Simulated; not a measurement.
# AuI2: results and run times by method

AuI2 has 3 atoms, and is taken here with a charge of −1 and with spin multiplicity 1. A run at the CCSD(T)/def2-TZVPD level (161 basis functions) needed 35 s, on 4 threads of an Arm Neoverse V1, building on an earlier run.

Neighbour distances: Au–I 2.62 Å, I–I 3.12 Å. Single points, run with an electronic-structure code. Settings: def2-TZVPD (161 functions); no search from other starts; core potential; started from an earlier run. Hardware for each run: 4 threads of an Arm Neoverse V1.
- PBE-D4 (also forces): 1.7 s; energy −731.33705 hartree, HOMO–LUMO gap 1.72 eV
- r²SCAN-D4: 2.9 s; energy −731.60022 hartree, HOMO–LUMO gap 1.96 eV
- PBE0-D4: 2.2 s; energy −731.32956 hartree, HOMO–LUMO gap 2.98 eV
- ωB97M-V: 7.0 s; energy −731.16632 hartree, HOMO–LUMO gap 5.67 eV
- PBE-QIDH (8 frozen orbitals): 4.0 s; energy −730.82739 hartree
- CCSD(T) (8 frozen orbitals): 35 s; energy −729.62380 hartree, correlation energy −1.39864 hartree

No ratio to PBE-D4 is drawn for the higher levels, since the runs differ in settings.

The CCSD(T) run was launched with `dft run in.yaml --threads 4 --pin off --events-out ev --progress --plain --max-ram 3916MiB`.

Each time is the wall time of a single run on a host shared with other jobs, which makes it rough. The times of the program are those of a development build of December 2026. The results hold for the settings shown, and need not be converged.
